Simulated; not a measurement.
Timings for C6H6ClNS: HF and r²SCAN

C6H6ClNS (SMILES C=C(C)c1sncc1Cl) has 15 atoms, and is taken here as neutral and with spin multiplicity 1. A run at the r²SCAN-D4/def2-SVP level (164 basis functions) took 3.0 s, on 4 threads of an Arm Neoverse V1.

Neighbour distances include: C–Cl 1.72 Å, N–S 1.62 Å, C–S 1.73 Å, C–N 1.30 Å. Single points, run with an electronic-structure code. Each run used 4 threads of an Arm Neoverse V1.

Method     Basis                     Energy (hartree)  Wall time  Notes
r²SCAN-D4  def2-SVP (164 functions)  −1144.65966       3.0 s      no search from other starts
HF         STO-3G (59 functions)     −1129.35782       0.34 s

No ratio is drawn from the two times, since the runs differ in settings.

The r²SCAN-D4/def2-SVP run was launched with:
    dft run input.yaml --threads 4 --pin off --max-ram 7830MiB --events-out events.jsonl --progress --plain --runs-dir runs

Times are wall-clock times, each measured once on a shared host, where other jobs can slow it. The times of the program are those of a development build of December 2026. Unless noted, its times include a search for a lower state from other starts. Results belong to these settings; their convergence is not shown here.
